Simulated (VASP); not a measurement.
# How long does r²SCAN take for Mg3Zn5S8?

The system is a periodic cell of composition Mg3Zn5S8. A run at the r²SCAN level (64 atoms, 1×1×1 shifted k mesh) took 9.8 min in VASP, on one NVIDIA H100 GPU and 1 MPI rank on an AMD EPYC 7R13 (Zen 3).

Cell: 64 atoms, space group P1, edges of 10.931 Å, angles of 90°, 20.41 Å³ per atom. Single points with forces and stress, computed with VASP 6.6.1. Settings: a 1×1×1 shifted k mesh; no spin polarisation; symmetry off.

| Method | Basis | Gap (eV) | Pressure (GPa) | Largest force (eV/Å) | Wall time | Hardware |
| --- | --- | --- | --- | --- | --- | --- |
| PBEsol | PAW (Mg, S, Zn), 500 eV | 3.30 | 0.1 | 0.030 | 12 min | 1 MPI rank, AMD EPYC (Zen 5) |
| r²SCAN | PAW (Mg, S, Zn), 520 eV | 3.95 | 0.9 | 0.161 | 9.8 min | 1 × NVIDIA H100 + 1 MPI rank, AMD EPYC 7R13 (Zen 3) |

No ratio is drawn from the two times, since the runs differ in hardware and settings. The time of r²SCAN includes a first step with PBE, which took 2.7 min.

Each step of the r²SCAN run was launched with `mpirun -np 1 vasp_std > vasp.out`.

Times are wall-clock times, each measured once on a shared host, where other jobs can slow it. Other jobs may have used the GPU too. Gaps are read on the k mesh, which can miss the band edges. Results belong to these settings; their convergence is not shown here.
